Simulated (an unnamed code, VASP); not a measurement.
# The cost of calculations on CuO2

The system is a crystal of composition CuO2. A relaxation of cell and atoms at the r²SCAN level (6 atoms, 4×4×6 k mesh) needed 14 s in the unnamed code, on 2 threads of an Intel Xeon 6975P-C (Granite Rapids).

Starting cell: 6 atoms, space group P4_2/mnm, edges of 4.682, 4.682 and 3.149 Å, angles of 90°, 11.51 Å³ per atom. Relaxation of cell and atoms, computed with the unnamed code. Settings: plane waves to 500 eV with PAW; a 4×4×6 k mesh; no spin polarisation. r²SCAN took 14 s on 2 threads of an Intel Xeon 6975P-C (Granite Rapids). Result: relaxed volume 9.25 Å³/atom, no gap.

Starting cell: 6 atoms, space group P4_2/mnm, edges of 4.383, 4.383 and 2.896 Å, angles of 90°, 9.27 Å³ per atom. Relaxation of cell and atoms, computed with VASP 6.6.1. Settings: plane waves to 600 eV with PAW (Cu, O); a 4×4×8 k mesh; no spin polarisation; PBE+U (U = 4 eV on Cu). Result: relaxed volume 9.72 Å³/atom, no gap.

The r²SCAN run was launched with `dft run input.yaml --threads 2 --pin off --max-ram 5120MiB --backend cpu --events-out ev --progress --plain --runs-dir out`.

Times are wall-clock times, each measured once on a shared host, where other jobs can slow it. The times of the unnamed code are those of a development build of December 2026. Results belong to these settings; their convergence is not shown here.
